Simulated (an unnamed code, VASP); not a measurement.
# How long does r²SCAN take for ZrAu3?

The system is a crystal of composition ZrAu3. A run at the r²SCAN level (4 atoms, 8×8×8 k mesh) took 4.6 min in VASP, with 1 MPI rank on an AMD EPYC 7R13 (Zen 3).

Starting cell: 4 atoms, space group Pm-3m, edges of 4.183 Å, angles of 90°, 18.30 Å³ per atom. Relaxation of cell and atoms, computed with the unnamed code. Further output: fields on a grid. Settings: plane waves to 420 eV with PAW; a 10×10×10 k mesh; no spin polarisation; PBEsol. Result: relaxed volume 18.26 Å³/atom, no gap.

Another cell: 4 atoms, space group Pm-3m, edges of 4.280 Å, angles of 90°, 19.60 Å³ per atom. Single point, run with VASP 6.6.1. Settings: plane waves to 550 eV with PAW (Au, Zr_sv); an 8×8×8 k mesh; no spin polarisation. r²SCAN took 4.6 min with 1 MPI rank on an AMD EPYC 7R13 (Zen 3). Result: no gap, pressure −5.4 GPa.

The time of r²SCAN includes a first step with PBE, which took 69 s. A busy host probably lengthened the run of r²SCAN.

Each step of the r²SCAN run was launched with `mpirun -np 1 vasp_std > vasp.out`.

Each time is the wall time of a single run on a host shared with other jobs, which makes it rough. The unnamed code was a development build of December 2026. Results belong to these settings; their convergence is not shown here.
